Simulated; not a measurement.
# Timings for TiAg2O3: PBE, PBE0 and more

The system is a periodic cell of composition TiAg2O3. A run at the PBE0 level (24 atoms, 2×2×4 k mesh) took 2.9 min, on 6 threads of an Intel Xeon Platinum 8375C (Ice Lake). Every run below took under five minutes.

Starting cell: 24 atoms, space group C2/c, edges of 9.228, 9.228 and 5.055 Å, angles of 100.9°, 100.9° and 48.7°, 13.18 Å³ per atom. Relaxations of cell and atoms, run with an electronic-structure code. Settings: no spin polarisation.
- PBE (plane waves to 420 eV with PAW; 4×4×4 mesh): 3.6 min on 8 threads of an Intel Xeon Platinum 8488C (Sapphire Rapids); relaxed volume 13.99 Å³/atom, gap 1.24 eV
- r²SCAN (plane waves to 500 eV with PAW (an earlier set); 2×2×2 mesh): 94 s on 6 threads of an Intel Xeon Platinum 8375C (Ice Lake); relaxed volume 13.27 Å³/atom, gap 1.71 eV

No cost ratio is given, since the runs differ in hardware and settings.

Another cell: 24 atoms, space group C2/c, edges of 9.354, 9.354 and 5.003 Å, angles of 103°, 103° and 48.6°, 13.27 Å³ per atom. Single point with forces, stress, DOS, Bader charges, populations and fields on a grid, run with an electronic-structure code. Settings: plane waves to 420 eV with PAW (an earlier set); a 2×2×4 k mesh; no spin polarisation. PBE0 took 2.9 min on 6 threads of an Intel Xeon Platinum 8375C (Ice Lake). Result: gap 3.40 eV, pressure −0.1 GPa, largest force 0.326 eV/Å.

The PBE0 run was launched with `dft run input.yaml --threads 6 --pin off --max-ram 14336MiB --backend cpu --events-out ev --progress --plain --runs-dir out`.

Each time is the wall time of a single run on a shared host, where other jobs can slow it. The times of the program are those of a development build of December 2026. Gaps are read on the k mesh, which can miss the band edges. Results belong to these settings; their convergence is not shown here.
